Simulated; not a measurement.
The cost of calculations on Au4

Au4 has 4 atoms, and is taken here with a charge of +1 and with spin multiplicity 2. A run at the RPA@PBE/def2-TZVP level (160 basis functions) needed 12 s, on 4 threads of an Arm Neoverse V1, building on an earlier run.

Neighbour distances: Au–Au 2.71 Å. Single points, run with an electronic-structure code. Settings: def2-TZVP (160 functions); unrestricted; no search from other starts; core potential; started from an earlier run. Each run used 4 threads of an Arm Neoverse V1.

Method     Energy (hartree)  Correlation energy (hartree)  Wall time  Notes
PBE-D4     −542.91483        –                             5.0 s      also forces
revPBE-D4  −543.09873        –                             4.9 s
r²SCAN-D4  −542.97242        –                             11 s
HSE06-D4   −542.72209        –                             7.5 s
LC-ωPBE    −542.77731        –                             7.0 s
PBE0-D4    −542.72332        –                             7.5 s
B2PLYP     −541.95165        –                             11 s       no frozen orbitals
MP2        −540.66660        −1.66630                      5.5 s      no frozen orbitals
RPA@PBE    −541.01362        −2.12150                      12 s       no frozen orbitals

No ratio to PBE-D4 is drawn for the higher levels, since the runs differ in settings.

The RPA@PBE run was launched with:
    dft run in.yaml --threads 4 --pin off --events-out ev --progress --plain --max-ram 3916MiB

Each time is the wall time of a single run on a shared host, where other jobs can slow it. The program was a development build of December 2026, and later builds may differ in speed. Results belong to these settings; their convergence is not shown here.
